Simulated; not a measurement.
# The cost of calculations on C3H11InO

C3H11InO (SMILES [CH3][In-]([CH3])([CH3])[OH2+]) has 16 atoms, and is taken here as neutral and with spin multiplicity 3, which need not be its ground state. A run at the ωB97X/def2-TZVPP level (328 basis functions) needed 2.5 min, on 4 threads of an Arm Neoverse V2. Every run below took under five minutes.

Neighbour distances: In–O 2.48 Å, In–C 2.16 to 2.18 Å, O–H 0.96 Å, C–H 1.09 Å. Single point with forces, run with an electronic-structure code. Settings: def2-TZVPP (328 functions); unrestricted; core potential. ωB97X took 2.5 min on 4 threads of an Arm Neoverse V2. Result: energy −386.15618 hartree, dipole 5.50 D.

Another geometry was used too. Neighbour distances: In–C 2.42 to 2.44 Å, O–H 1.08 Å, C–H 1.22 Å. No bond of normal length joins C3H9In and H2O, which come within 2.78 Å. The geometry need not be a minimum. Single point, computed with an electronic-structure code. Settings: def2-SVP (137 functions); unrestricted; core potential. PBE took 15 s on 4 threads of an Arm Neoverse V2. Result: energy −385.63428 hartree.

The ωB97X/def2-TZVPP run was launched with `dft run in.yaml --threads 4 --pin off --events-out ev --progress --plain --max-ram 11315MiB`.

Times are wall-clock times, each measured once on a shared host, where other jobs can slow it. The times of the program are those of a development build of December 2026. Unless noted, its times include a search for a lower state from other starts. The results hold for the settings shown, and need not be converged.
